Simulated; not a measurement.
Nb3S4: results and run times by method

Nb3S4 has 7 atoms, and is taken here with a charge of +1 and with spin multiplicity 1. A run at the CCSD(T)/def2-SVP level (165 basis functions) finished in 3.1 min, on 4 threads of an Arm Neoverse V2, building on an earlier run.

Neighbour distances: Nb–Nb 2.57 to 2.95 Å, Nb–S 2.33 to 2.53 Å. Single points, run with an electronic-structure code. Settings: no search from other starts. Each one ran with 4 threads of an Arm Neoverse V2.

Method      Basis                      Energy (hartree)  Correlation energy (hartree)  HOMO–LUMO gap (eV)  Wall time  Notes
PBE-D4      def2-TZVP (268 functions)  −1763.28095       –                             0.63                8.5 s      core potential; started from an earlier run; also forces
r²SCAN-D4   def2-TZVP (268 functions)  −1763.84226       –                             0.89                18 s       core potential; started from an earlier run
HF          STO-3G (117 functions)     −12721.08924      –                             8.06                3.9 s
PBE0-D4     def2-TZVP (268 functions)  −1763.26485       –                             2.39                14 s       core potential; started from an earlier run
r²SCANh-D4  def2-TZVP (268 functions)  −1763.76675       –                             1.56                24 s       core potential; started from an earlier run
ωB97X-V     def2-TZVP (268 functions)  −1763.42345       –                             6.39                31 s       core potential; started from an earlier run
PBE-QIDH    def2-TZVP (268 functions)  −1762.69842       –                             –                   22 s       20 frozen orbitals; core potential; started from an earlier run
MP2         def2-TZVP (268 functions)  −1761.26269       −1.99723                      –                   30 s       20 frozen orbitals; core potential; started from an earlier run
CCSD(T)     def2-SVP (165 functions)   −1760.24404       −1.58350                      –                   3.1 min    20 frozen orbitals; core potential; started from an earlier run

No ratio to PBE-D4/def2-TZVP is drawn for the higher levels, since the runs differ in settings.

The CCSD(T)/def2-SVP run was launched with:
    dft run in.yaml --threads 4 --pin off --events-out ev --progress --plain --max-ram 4787MiB

Times are wall-clock times, each measured once on a host shared with other jobs, which makes it rough. The program was a development build of December 2026, and later builds may differ in speed. Results belong to these settings; their convergence is not shown here.
